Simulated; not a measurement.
# Timings for AlSi3H2: HF and r²SCAN

AlSi3H2 has 6 atoms, and is taken here as neutral and with spin multiplicity 2. A run at the r²SCAN-D4/def2-SVP level (82 basis functions) needed 15 s, on 1 thread of an Arm Neoverse N1.

Neighbour distances: Si–Si 2.24 Å, Al–Si 2.47 to 2.56 Å, Al–H 1.60 Å. Single points, computed with an electronic-structure code. Settings: unrestricted. Each run used 1 thread of an Arm Neoverse N1.
- r²SCAN-D4 (def2-SVP, 82 functions; no search from other starts): 15 s; energy −1111.52275 hartree
- HF (STO-3G, 38 functions): 6.6 s; energy −1096.73723 hartree

No cost ratio is given, since the runs differ in settings. ⟨S²⟩ of the unrestricted determinant reaches 1.58, against 0.75 for a pure spin state.

The r²SCAN-D4/def2-SVP run was launched with `dft run input.yaml --threads 1 --pin off --max-ram 2610MiB --events-out events.jsonl --progress --plain --runs-dir runs`.

Times are wall-clock times, each measured once on a host shared with other jobs, which makes it rough. The program was a development build of December 2026, and later builds may differ in speed. Unless noted, its times include a search for a lower state from other starts. The results hold for the settings shown, and need not be converged.
